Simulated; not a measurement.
# How long does r²SCAN take for Cu3Cd?

The system is a crystal of composition Cu3Cd. A relaxation of cell and atoms at the r²SCAN level (8 atoms, 8×8×8 k mesh) finished in 2.9 min, on 1 thread of a virtual AMD Turin (Zen 5).

Starting cell: 8 atoms, space group Pm-3n, edges of 4.851 Å, angles of 90°, 14.26 Å³ per atom. Relaxations of cell and atoms, computed with an electronic-structure code. Settings: an 8×8×8 k mesh; no spin polarisation.

| Method | Basis | Relaxed volume (Å³/atom) | Gap (eV) | Wall time | Hardware |
| --- | --- | --- | --- | --- | --- |
| PBE | PAW, 420 eV | 14.47 | none | 1.7 min | 1 thread, Arm Neoverse V2 |
| r²SCAN | PAW, 500 eV | 13.85 | none | 2.9 min | 1 thread, virtual AMD Turin (Zen 5) |

No ratio is drawn from the two times, since the runs differ in hardware and settings.

The r²SCAN run was launched with `dft run input.yaml --threads 1 --pin off --max-ram 3072MiB --backend cpu --events-out ev --progress --plain --runs-dir out`.

Times are wall-clock times, each measured once on a shared host, where other jobs can slow it. The program was a development build of December 2026, and later builds may differ in speed. Results belong to these settings; their convergence is not shown here.
